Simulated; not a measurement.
# Timings for C4H3N3S2: r²SCAN, CCSD(T) and more

C4H3N3S2 (SMILES CSc1nsc(C#N)n1) has 12 atoms, and is taken here as neutral and with spin multiplicity 1. A run at the CCSD(T)/def2-SVP level (149 basis functions) took 33 s, on 4 threads of an Arm Neoverse V2. Every run below took under a minute.

Neighbour distances include: N–S 1.65 Å, C–S 1.73 to 1.80 Å, C–N 1.16 to 1.36 Å, C–C 1.42 Å. Single points, computed with an electronic-structure code. Each run used 4 threads of an Arm Neoverse V2.

| Method | Basis | Energy (hartree) | Correlation energy (hartree) | Wall time | Notes |
| --- | --- | --- | --- | --- | --- |
| MP2 | def2-TZVPP (343 functions) | −1113.28757 | −1.55866 | 10 s | 17 frozen orbitals |
| CCSD(T) | def2-SVP (149 functions) | −1112.42951 | −1.35414 | 33 s | 17 frozen orbitals |

No ratio is drawn from the two times, since the runs differ in settings.

Another geometry was used too. Neighbour distances include: N–S 1.62 Å, C–S 1.73 to 1.82 Å, C–N 1.15 to 1.35 Å, C–C 1.40 Å. Single point, computed with an electronic-structure code. Settings: def2-SVP (149 functions); no search from other starts. r²SCAN-D4 took 2.1 s on 4 threads of an Arm Neoverse V2. Result: energy −1114.11838 hartree.

The CCSD(T)/def2-SVP run was launched with `dft run input.yaml --threads 4 --pin off --max-ram 7830MiB --events-out events.jsonl --progress --plain --runs-dir runs`.

Each time is the wall time of a single run on a host shared with other jobs, which makes it rough. The times of the program are those of a development build of December 2026. Unless noted, its times include a search for a lower state from other starts. The results hold for the settings shown, and need not be converged.
